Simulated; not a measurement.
# What PBE and RPA@PBE cost for Be5Se4

Be5Se4 has 9 atoms, and is taken here with a charge of +1 and with spin multiplicity 2. A run at the RPA@PBE/def2-TZVP level (287 basis functions) took 13 s, on 4 threads of an Intel Xeon 6975P-C (Granite Rapids), building on an earlier run.

Neighbour distances: Be–Se 2.02 to 2.18 Å, Be–Be 2.25 to 2.26 Å. Single points, run with an electronic-structure code. Settings: unrestricted; no search from other starts. Each run used 4 threads of an Intel Xeon 6975P-C (Granite Rapids).

| Method | Basis | Energy (hartree) | Correlation energy (hartree) | Wall time | Notes |
| --- | --- | --- | --- | --- | --- |
| PBE-D4 | def2-TZVP (287 functions) | −9678.47167 | – | 6.5 s | started from an earlier run; also forces |
| r²SCAN-D4 | def2-TZVP (287 functions) | −9679.97224 | – | 15 s | started from an earlier run |
| HF | STO-3G (97 functions) | −9566.80220 | – | 1.2 s |  |
| B3LYP-D4 | def2-TZVP (287 functions) | −9680.22493 | – | 14 s | started from an earlier run |
| PBE0-D4 | def2-TZVP (287 functions) | −9678.80763 | – | 16 s | started from an earlier run |
| B2PLYP | def2-TZVP (287 functions) | −9678.47250 | – | 19 s | 36 frozen orbitals; started from an earlier run |
| MP2 | def2-TZVP (287 functions) | −9674.06047 | −1.37885 | 15 s | 36 frozen orbitals; started from an earlier run |
| RPA@PBE | def2-TZVP (287 functions) | −9674.73790 | −2.15492 | 13 s | 36 frozen orbitals; started from an earlier run |

No ratio to PBE-D4/def2-TZVP is drawn for the higher levels, since the runs differ in settings.

The RPA@PBE/def2-TZVP run was launched with `dft run in.yaml --threads 4 --pin off --events-out ev --progress --plain --max-ram 4787MiB`.

Times are wall-clock times, each measured once on a host shared with other jobs, which makes it rough. The program was a development build of December 2026, and later builds may differ in speed. Results belong to these settings; their convergence is not shown here.
